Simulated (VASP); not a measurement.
How long does r²SCAN take for Ba3CdSi2O8?

The system is a crystal of composition Ba3CdSi2O8. A run at the r²SCAN level (14 atoms, 5×5×3 k mesh) finished in 11 min in VASP, with 1 MPI rank on an AMD EPYC 9R45 (Zen 5).

Cell: 14 atoms, space group P-3m1, edges of 5.813, 5.813 and 7.466 Å, angles of 90°, 90° and 120°, 15.60 Å³ per atom. Single points with forces, stress and field gradients, run with VASP 6.6.1. Settings: plane waves to 520 eV with PAW (Ba_sv, Cd, O, Si); a 5×5×3 k mesh; no spin polarisation.

Method  Gap (eV)  Pressure (GPa)  Largest force (eV/Å)  Wall time  Hardware
PBE     3.54      0.5             0.091                 3.3 min    1 MPI rank, AMD EPYC 7R13 (Zen 3)
PBEsol  3.43      −3.3            0.070                 2.6 min    1 MPI rank, AMD EPYC 9R45 (Zen 5)
r²SCAN  4.23      −2.8            0.480                 11 min     1 MPI rank, AMD EPYC 9R45 (Zen 5)

At the same numerical settings on the same kind of machine, r²SCAN took about 4.2 times as long as PBEsol. From PBE to r²SCAN the gap goes from 3.54 to 4.23 eV. The time of r²SCAN includes a first step with PBE, which took 1.9 min.

Each step of the r²SCAN run was launched with:
    mpirun -np 1 vasp_std > vasp.out

Each time is the wall time of a single run on a shared host, where other jobs can slow it. Gaps are read on the k mesh, which can miss the band edges. Results belong to these settings; their convergence is not shown here.
